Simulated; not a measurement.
GaP2 at 3 levels of theory: results, times and hardware

GaP2 has 3 atoms, and is taken here with a charge of +1 and with spin multiplicity 3, which need not be its ground state. A run at the PBE0-D4/def2-TZVP level (122 basis functions) took 2.1 s, on 4 threads of an Arm Neoverse V1. Every run below took under ten seconds.

Neighbour distances: Ga–P 2.61 Å, P–P 1.96 Å. Single points, computed with an electronic-structure code. Settings: def2-TZVP (122 functions); unrestricted; no search from other starts. Hardware for each run: 4 threads of an Arm Neoverse V1.

Method     Energy (hartree)  Wall time  Notes
PBE-D4     −2606.66991       1.4 s      started from an earlier run
r²SCAN-D4  −2607.19690       3.9 s      started from an earlier run
PBE0-D4    −2606.75507       2.1 s

No ratio to PBE-D4 is drawn for r²SCAN-D4 or PBE0-D4, because of different settings or a start from an earlier run.

The PBE0-D4 run was launched with:
    dft run in.yaml --threads 4 --pin off --events-out ev --progress --plain --max-ram 3916MiB

Each time is the wall time of a single run on a host shared with other jobs, which makes it rough. The program was a development build of December 2026, and later builds may differ in speed. Results belong to these settings; their convergence is not shown here.
